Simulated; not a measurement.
# The cost of calculations on BSi2H6OF3

BSi2H6OF3 (SMILES [BH3-][O+]([SiH3])[Si](F)(F)F) has 13 atoms, and is taken here as neutral and with spin multiplicity 1. A run at the r²SCAN-D4/def2-SVP level (136 basis functions) finished in 3.6 s, on 2 threads of an Arm Neoverse V1. Every run below took under ten seconds.

Neighbour distances include: Si–F 1.57 to 1.58 Å, Si–O 1.60 to 1.68 Å, B–O 1.85 Å, Si–H 1.46 Å. Single points, run with an electronic-structure code. Hardware for each run: 2 threads of an Arm Neoverse V1.
- r²SCAN-D4 (def2-SVP, 136 functions; no search from other starts): 3.6 s; energy −981.69204 hartree, HOMO–LUMO gap 6.46 eV
- HF (STO-3G, 49 functions): 0.28 s; energy −967.16441 hartree

No cost ratio is given, since the runs differ in settings.

The r²SCAN-D4/def2-SVP run was launched with `dft run input.yaml --threads 2 --pin off --max-ram 6090MiB --events-out events.jsonl --progress --plain --runs-dir runs`.

Each time is the wall time of a single run on a shared host, where other jobs can slow it. The program was a development build of December 2026, and later builds may differ in speed. Unless noted, its times include a search for a lower state from other starts. The results hold for the settings shown, and need not be converged.
